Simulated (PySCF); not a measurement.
# How long does PBE0 take for C5H11N?

C5H11N (SMILES CN1CCCC1) has 17 atoms, and is taken here as neutral and with spin multiplicity 1. An NMR calculation at the PBE0/pcSseg-2 level (370 basis functions) needed 73 s in PySCF, on 1 thread of an Arm Neoverse V1. Every run below took under five minutes.

Neighbour distances: C–N 1.44 to 1.45 Å, C–C 1.52 to 1.54 Å, C–H 1.09 to 1.11 Å. NMR calculations, computed with PySCF 2.14.0 (with in-house routines). Settings: pcSseg-2 (370 functions); density fitting. Each one ran with 1 thread of an Arm Neoverse V1.

| Method | Mean C shielding (ppm) | Mean H shielding (ppm) | HOMO–LUMO gap (eV) | Wall time | Notes |
| --- | --- | --- | --- | --- | --- |
| KT3 | 138.9 | 29.45 | 4.76 | 89 s |  |
| B97-2 | 141.3 | 29.51 | 6.57 | 59 s |  |
| PBE0 | 141.9 | 29.40 | 6.78 | 73 s | also field gradients and fields on a grid |
| ωB97X-D | 142.2 | 29.52 | 10.30 | 82 s |  |

At the same numerical settings on the same kind of machine, ωB97X-D took about as long as KT3. No ratio to KT3 is drawn for PBE0, since the runs differ in settings.

Times are wall-clock times, each measured once on a host shared with other jobs, which makes it rough. The results hold for the settings shown, and need not be converged.
